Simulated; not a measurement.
# What PBE and r²SCAN cost for Ba5Bi3

The system is a crystal of composition Ba5Bi3. A relaxation of cell and atoms at the r²SCAN level (16 atoms, 6×6×4 k mesh) needed 5.4 min, on 4 threads of an Arm Neoverse V1.

Starting cell: 16 atoms, space group P6_3/mcm, edges of 10.289, 10.289 and 7.989 Å, angles of 90°, 90° and 120°, 45.78 Å³ per atom. Relaxations of cell and atoms, computed with an electronic-structure code. Settings: no spin polarisation.

| Method | Basis | k mesh | Relaxed volume (Å³/atom) | Gap (eV) | Wall time | Hardware |
| --- | --- | --- | --- | --- | --- | --- |
| PBE | PAW, 420 eV | 6×6×6 | 45.84 | none | 11 min | 1 thread, Intel Xeon 6975P-C (Granite Rapids) |
| r²SCAN | PAW, 500 eV | 6×6×4 | 45.59 | none | 5.4 min | 4 threads, Arm Neoverse V1 |

No cost ratio is given, since the runs differ in hardware and settings.

The r²SCAN run was launched with `dft run input.yaml --threads 4 --pin off --max-ram 8192MiB --backend cpu --events-out ev --progress --plain --runs-dir out`.

Times are wall-clock times, each measured once on a host shared with other jobs, which makes it rough. The times of the program are those of a development build of December 2026. Results belong to these settings; their convergence is not shown here.
